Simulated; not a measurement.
# How long does PBE0 take for GaPH3F3?

GaPH3F3 has 8 atoms, and is taken here as neutral and with spin multiplicity 3, which need not be its ground state. A run at the PBE0-D4/def2-TZVP level (196 basis functions) finished in 48 s, on 2 threads of an Arm Neoverse N1.

Neighbour distances: Ga–P 2.49 Å, Ga–F 1.75 Å, P–H 1.41 Å. Single points, run with an electronic-structure code. Settings: def2-TZVP (196 functions); unrestricted; no search from other starts. Each run used 2 threads of an Arm Neoverse N1.
- PBE-D4 (started from an earlier run): 27 s; energy −2566.86170 hartree
- r²SCAN-D4 (started from an earlier run): 55 s; energy −2567.43654 hartree
- PBE0-D4: 48 s; energy −2566.91648 hartree

No ratio to PBE-D4 is drawn for r²SCAN-D4 or PBE0-D4, because of different settings or a start from an earlier run.

The PBE0-D4 run was launched with `dft run in.yaml --threads 2 --pin off --events-out ev --progress --plain --max-ram 4352MiB`.

Times are wall-clock times, each measured once on a host shared with other jobs, which makes it rough. The program was a development build of December 2026, and later builds may differ in speed. The results hold for the settings shown, and need not be converged.
